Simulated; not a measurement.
# What PBE and r²SCAN cost for Ga3Sn

The system is a crystal of composition Ga3Sn. A relaxation of cell and atoms at the r²SCAN level (4 atoms, 12×12×12 k mesh) finished in 80 s, on 1 thread of a virtual AMD Turin (Zen 5). Every run below took under five minutes.

Starting cell: 4 atoms, space group Fm-3m, edges of 4.903 Å, angles of 60°, 20.83 Å³ per atom. Relaxations of cell and atoms, run with an electronic-structure code. Settings: a 12×12×12 k mesh; no spin polarisation.

| Method | Basis | Relaxed volume (Å³/atom) | Gap (eV) | Wall time | Hardware |
| --- | --- | --- | --- | --- | --- |
| PBE | PAW, 420 eV | 21.82 | none | 49 s | 1 thread, Arm Neoverse V1 |
| r²SCAN | PAW, 500 eV | 20.90 | none | 80 s | 1 thread, virtual AMD Turin (Zen 5) |

No cost ratio is given, since the runs differ in hardware and settings.

The r²SCAN run was launched with `dft run input.yaml --threads 1 --pin off --max-ram 3072MiB --backend cpu --events-out ev --progress --plain --runs-dir out`.

Times are wall-clock times, each measured once on a host shared with other jobs, which makes it rough. The program was a development build of December 2026, and later builds may differ in speed. Results belong to these settings; their convergence is not shown here.
